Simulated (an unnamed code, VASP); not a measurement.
# What PBE and HSE06 cost for Ga3BAs4

The system is a crystal of composition Ga3BAs4. A run at the HSE06 level (8 atoms, 4×4×4 k mesh) finished in 4.3 min in the unnamed code, on 4 threads of an Arm Neoverse V1.

Cell: 8 atoms, space group I-42m, edges of 6.651 Å, angles of 131.6°, 131.6° and 70.9°, 20.15 Å³ per atom. Single points with forces, stress and bands on a path, computed with the unnamed code. Settings: no spin polarisation. Each run used 4 threads of an Arm Neoverse V1.

| Method | Basis | k mesh | Gap (eV) | Pressure (GPa) | Largest force (eV/Å) | Wall time |
| --- | --- | --- | --- | --- | --- | --- |
| PBE | PAW, 420 eV | 6×6×6 | 0.88 | 2.6 | 0.181 | 21 s |
| r²SCAN | PAW, 500 eV | 6×6×6 | 1.19 | 0.0 | 0.003 | 26 s |
| HSE06 | PAW, 420 eV | 4×4×4 | 1.60 | 0.3 | 0.125 | 4.3 min |
| PBE0 | PAW, 420 eV | 4×4×4 | 2.22 | 0.1 | 0.108 | 4.2 min |

No ratio to PBE is drawn for r²SCAN, HSE06 or PBE0, since the runs differ in settings.

Starting cell: 8 atoms, space group I-42m, edges of 6.723 Å, angles of 131.5°, 131.5° and 70.9°, 20.83 Å³ per atom. Relaxation of cell and atoms, run with VASP 6.6.1. Settings: plane waves to 600 eV with PAW (As, B, Ga_d); a 6×6×6 k mesh; no spin polarisation; r²SCAN with 1 MPI rank on an Intel Xeon. Result: relaxed volume 20.16 Å³/atom, gap 1.18 eV.

The HSE06 run was launched with `dft run input.yaml --threads 4 --pin off --max-ram 6451MiB --backend cpu --events-out ev --progress --plain --runs-dir out`.

Each time is the wall time of a single run on a host shared with other jobs, which makes it rough. The unnamed code was a development build of December 2026, and later builds may differ in speed. Gaps are read on the k mesh, which can miss the band edges. Results belong to these settings; their convergence is not shown here.
